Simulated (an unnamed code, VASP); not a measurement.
# ZrAs: results and run times by method

The system is a crystal of composition ZrAs. A relaxation of cell and atoms at the B3LYP level (2 atoms, 5×5×3 k mesh) finished in 2.3 min in the unnamed code, on one NVIDIA H100 GPU and 2 threads of an AMD EPYC 7R13 (Zen 3).

Starting cell: 2 atoms, space group P6mm, edges of 2.949, 2.949 and 5.810 Å, angles of 90°, 90° and 120°, 21.87 Å³ per atom. Relaxations of cell and atoms, run with the unnamed code. Settings: plane waves to 420 eV with PAW; no spin polarisation.

| Method | k mesh | Relaxed volume (Å³/atom) | Gap (eV) | Wall time | Hardware |
| --- | --- | --- | --- | --- | --- |
| PBE | 6×6×4 | 22.36 | none | 12 s | 1 thread, Arm Neoverse V2 |
| HF | 5×5×3 | 25.66 | none | 1.8 min | 1 × NVIDIA H100 + 2 threads, AMD EPYC 7R13 (Zen 3) |
| B3LYP | 5×5×3 | 24.37 | none | 2.3 min | 1 × NVIDIA H100 + 2 threads, AMD EPYC 7R13 (Zen 3) |
| HSE06 | 5×5×3 | 23.04 | none | 98 s | 1 × NVIDIA H100 + 2 threads, AMD EPYC 7R13 (Zen 3) |
| PBE0 | 5×5×3 | 23.12 | none | 2.6 min | 1 × NVIDIA H100 + 2 threads, AMD EPYC 7R13 (Zen 3) |

No ratio to PBE is drawn for B3LYP, HSE06 or PBE0, since the runs differ in hardware and settings.

The cell is the same as at the start above. Single points with forces and stress, computed with VASP 6.6.1. Settings: no spin polarisation.

| Method | Basis | k mesh | Gap (eV) | Pressure (GPa) | Largest force (eV/Å) | Hardware | Notes |
| --- | --- | --- | --- | --- | --- | --- | --- |
| PBE | PAW (As, Zr_sv), 520 eV | 6×6×4 | none | 15.4 | 4.615 | 1 MPI rank, AMD EPYC 9R45 (Zen 5) | also fields on a grid |
| r²SCAN | PAW (As, Zr_sv), 550 eV | 10×10×5 | none | 16.2 | 4.869 | 1 MPI rank, Intel Xeon Platinum 8481C (Sapphire Rapids) |  |
| HF | PAW (As, Zr_sv), 400 eV | 5×5×3 | none | 27.9 | 4.340 | 1 MPI rank, AMD EPYC 7R13 (Zen 3) |  |
| PBE0 | PAW (As, Zr_sv), 400 eV | 5×5×3 | none | 17.9 | 3.817 | 1 MPI rank, AMD EPYC (Zen 5) | also fields on a grid |

The forces show that the atoms are well away from equilibrium.

Each step of the PBE0 (VASP) run was launched with `mpirun -np 1 vasp_std > vasp.out`.

Each time is the wall time of a single run on a shared host, where other jobs can slow it. Other jobs may have used the GPU too. The unnamed code was a development build of December 2026, and later builds may differ in speed. The 5×5×3 mesh is coarse, and a denser one would cost more. Results belong to these settings; their convergence is not shown here.
